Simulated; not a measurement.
The cost of calculations on NbH

NbH has 2 atoms, and is taken here with a charge of +1 and with spin multiplicity 6, which need not be its ground state. A run at the full CI/def2-TZVP level (46 basis functions) finished in 30 s, on 1 thread of an Arm Neoverse V1. Every run below took under a minute.

Neighbour distances: Nb–H 1.76 Å. Single points, computed with an electronic-structure code. Settings: core potential. Each one ran with 1 thread of an Arm Neoverse V1.

Method    Basis                     Energy (hartree)  Correlation energy (hartree)  Wall time  Notes
LDA       def2-TZVP (46 functions)  −56.90612         –                             2.6 s      unrestricted
PBE       def2-TZVP (46 functions)  −57.08254         –                             7.5 s      unrestricted
r²SCAN    def2-TZVP (46 functions)  −57.10770         –                             16 s       unrestricted
HF        def2-TZVP (46 functions)  −56.59665         –                             0.51 s     unrestricted
B3LYP     def2-TZVP (46 functions)  −57.08881         –                             3.2 s      unrestricted
PBE0      def2-TZVP (46 functions)  −57.06869         –                             3.8 s      unrestricted
ωB97M-V   def2-TZVP (46 functions)  −56.98064         –                             22 s       unrestricted
B2PLYP    def2-TZVP (46 functions)  −56.89988         –                             4.2 s      4 frozen orbitals; unrestricted
MP2       def2-SVP (36 functions)   −56.74449         −0.16381                      0.78 s     no frozen orbitals; unrestricted
RPA@PBE   def2-TZVP (46 functions)  −56.70349         −0.11568                      12 s       4 frozen orbitals; unrestricted
CCSD(T)   def2-TZVP (46 functions)  −56.63654         −0.03988                      4.4 s      4 frozen orbitals; unrestricted
CCSDT(Q)  def2-TZVP (46 functions)  −56.63665         −0.03999                      11 s       4 frozen orbitals; unrestricted
full CI   def2-TZVP (46 functions)  −56.63271         –                             30 s       4 frozen orbitals; restricted open-shell

No ratio to PBE/def2-TZVP is drawn for the higher levels, because of different settings or searches for a lower state. CCSDT(Q)/def2-TZVP lies 0.11 millihartree below CCSD(T)/def2-TZVP.

The full CI/def2-TZVP run was launched with:
    dft run in.yaml --threads 1 --pin off --events-out ev --progress --plain --max-ram 2393MiB

Each time is the wall time of a single run on a shared host, where other jobs can slow it. The program was a development build of December 2026, and later builds may differ in speed. Unless noted, its times include a search for a lower state from other starts. The results hold for the settings shown, and need not be converged.
